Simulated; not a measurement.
C4H3ClP2: results and run times by method

C4H3ClP2 (SMILES Clc1pcccp1) has 10 atoms, and is taken here as neutral and with spin multiplicity 1. A run at the CCSD(T)/def2-SVP level (125 basis functions) finished in 23 s, on 2 threads of an Intel Xeon at 2.7 GHz. Every run below took under a minute.

Neighbour distances: C–Cl 1.76 Å, C–P 1.74 to 1.75 Å, C–C 1.40 Å, C–H 1.10 Å. Single points, run with an electronic-structure code. Each run used 2 threads of an Intel Xeon at 2.7 GHz.

Method   Basis                       Energy (hartree)  Correlation energy (hartree)  Wall time  Notes
MP2      def2-TZVPP (292 functions)  −1295.34741       −1.11301                      25 s       19 frozen orbitals
CCSD(T)  def2-SVP (125 functions)    −1294.64283       −0.97422                      23 s       19 frozen orbitals

No ratio is drawn from the two times, since the runs differ in settings.

Another geometry was used too. Neighbour distances: C–Cl 1.75 Å, C–P 1.73 to 1.74 Å, C–C 1.38 Å, C–H 1.08 Å. Single point, computed with an electronic-structure code. Settings: def2-SVP (125 functions); no search from other starts. r²SCAN-D4 took 3.3 s on 2 threads of an Intel Xeon at 2.7 GHz. Result: energy −1296.47063 hartree.

The CCSD(T)/def2-SVP run was launched with:
    dft run input.yaml --threads 2 --pin off --max-ram 4350MiB --events-out events.jsonl --progress --plain --runs-dir runs

Each time is the wall time of a single run on a shared host, where other jobs can slow it. The program was a development build of December 2026, and later builds may differ in speed. Unless noted, its times include a search for a lower state from other starts. The results hold for the settings shown, and need not be converged.
